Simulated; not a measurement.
# What PBE and HSE06 cost for WO3

The system is a crystal of composition WO3. A run at the HSE06 level (8 atoms, 4×2×4 k mesh) took 1.7 min, on 4 threads of an Arm Neoverse N1. Every run below took under five minutes.

Cell: 8 atoms, space group Cmcm, edges of 3.880, 7.431 and 3.880 Å, angles of 90°, 90.4° and 90°, 13.98 Å³ per atom. Single points with forces, stress and bands on a path, computed with an electronic-structure code. Settings: no spin polarisation. Hardware for each run: 4 threads of an Arm Neoverse N1.
- PBE (plane waves to 420 eV with PAW; 6×4×6 mesh; also fields on a grid): 13 s; gap 1.60 eV, pressure 5.6 GPa, largest force 0.428 eV/Å
- r²SCAN (plane waves to 500 eV with PAW; 6×4×6 mesh): 19 s; gap 1.90 eV, pressure 0.0 GPa, largest force 0.003 eV/Å
- HSE06 (plane waves to 420 eV with PAW; 4×2×4 mesh): 1.7 min; gap 2.79 eV, pressure −2.5 GPa, largest force 0.456 eV/Å
- PBE0 (plane waves to 420 eV with PAW; 4×2×4 mesh): 1.7 min; gap 3.54 eV, pressure −2.5 GPa, largest force 0.476 eV/Å

No ratio to PBE is drawn for r²SCAN, HSE06 or PBE0, since the runs differ in settings.

Starting cell: 8 atoms, edges of 3.872, 7.480 and 3.874 Å, angles of 90°, 90.3° and 90°, 14.03 Å³ per atom. Relaxations of cell and atoms, run with an electronic-structure code. Settings: no spin polarisation.
- PBE-D4 (plane waves to 420 eV with PAW; 7×4×7 mesh): 44 s on 4 threads of an Arm Neoverse V2; relaxed volume 14.13 Å³/atom, gap 1.53 eV
- r²SCAN (plane waves to 500 eV with PAW; 8×4×8 mesh): 2.0 min on 2 threads of an Intel Xeon Platinum 8488C (Sapphire Rapids); relaxed volume 13.98 Å³/atom, gap 1.91 eV

No cost ratio is given, since the runs differ in hardware and settings.

The HSE06 run was launched with `dft run input.yaml --threads 4 --pin off --max-ram 5529MiB --backend cpu --events-out ev --progress --plain --runs-dir out`.

Each time is the wall time of a single run on a host shared with other jobs, which makes it rough. The times of the program are those of a development build of December 2026. Gaps are read on the k mesh, which can miss the band edges. Results belong to these settings; their convergence is not shown here.
